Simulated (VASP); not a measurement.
# What PBE and r²SCAN cost for RbYbF3

The system is a crystal of composition RbYbF3. A run at the r²SCAN level (5 atoms, 10×10×10 k mesh) took 35 min in VASP, with 1 MPI rank on an Intel Xeon.

Cell: 5 atoms, space group Pm-3m, edges of 4.449 Å, angles of 90°, 17.61 Å³ per atom. Single points, run with VASP 6.6.1.
- PBE (plane waves to 600 eV with PAW (F, Rb_sv, Yb); 6×6×6 mesh; spin-polarised; also populations): 9.5 min with 1 MPI rank on an Intel Xeon Platinum 8375C (Ice Lake); no gap, pressure 7.1 GPa, net moment 0.09 μB
- r²SCAN (plane waves to 800 eV with PAW (F, Rb_sv, Yb); 10×10×10 mesh; no spin polarisation; also fields on a grid): 35 min with 1 MPI rank on an Intel Xeon; no gap, pressure 4.4 GPa

No ratio is drawn from the two times, since the runs differ in hardware and settings. The time of r²SCAN includes a first step with PBE, which took 13 min.

Each step of the r²SCAN run was launched with `mpirun -np 1 vasp_std > vasp.out`.

Times are wall-clock times, each measured once on a shared host, where other jobs can slow it. Results belong to these settings; their convergence is not shown here.
